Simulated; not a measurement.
The cost of calculations on CKLiO2

CKLiO2 has 5 atoms, and is taken here as neutral and with spin multiplicity 1. A run at the r²SCAN-D4/def2-SVP level (75 basis functions) finished in 2.7 s, on 1 thread of an Arm Neoverse V1. Every run below took under ten seconds.

Neighbour distances include: K–O 2.24 to 2.38 Å, K–C 2.65 Å, K–Li 4.12 Å, C–O 1.24 to 1.32 Å. Single points, run with an electronic-structure code. Each one ran with 1 thread of an Arm Neoverse V1.

Method     Basis                    Energy (hartree)  Wall time  Notes
r²SCAN-D4  def2-SVP (75 functions)  −795.69486        2.7 s      no search from other starts
HF         STO-3G (33 functions)    −785.56972        0.22 s

No cost ratio is given, since the runs differ in settings.

The r²SCAN-D4/def2-SVP run was launched with:
    dft run input.yaml --threads 1 --pin off --max-ram 2610MiB --events-out events.jsonl --progress --plain --runs-dir runs

Times are wall-clock times, each measured once on a host shared with other jobs, which makes it rough. The program was a development build of December 2026, and later builds may differ in speed. Unless noted, its times include a search for a lower state from other starts. The results hold for the settings shown, and need not be converged.
